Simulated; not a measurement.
C8H10O at 2 levels of theory: results, times and hardware

C8H10O (SMILES O=C=CCC1CC=CC1) has 19 atoms, and is taken here as neutral and with spin multiplicity 1. A run at the r²SCAN-D4/def2-SVP level (176 basis functions) needed 3.0 s, on 4 threads of an Arm Neoverse V1. Every run below took under ten seconds.

Neighbour distances: C–O 1.17 Å, C–C 1.29 to 1.54 Å, C–H 1.08 to 1.09 Å. Single points, run with an electronic-structure code. Each run used 4 threads of an Arm Neoverse V1.

Method     Basis                     Energy (hartree)  Wall time  Notes
r²SCAN-D4  def2-SVP (176 functions)  −385.53277        3.0 s      no search from other starts
HF         STO-3G (55 functions)     −378.83253        0.32 s

No cost ratio is given, since the runs differ in settings.

The r²SCAN-D4/def2-SVP run was launched with:
    dft run input.yaml --threads 4 --pin off --max-ram 8700MiB --events-out events.jsonl --progress --plain --runs-dir runs

Times are wall-clock times, each measured once on a host shared with other jobs, which makes it rough. The program was a development build of December 2026, and later builds may differ in speed. Unless noted, its times include a search for a lower state from other starts. The results hold for the settings shown, and need not be converged.
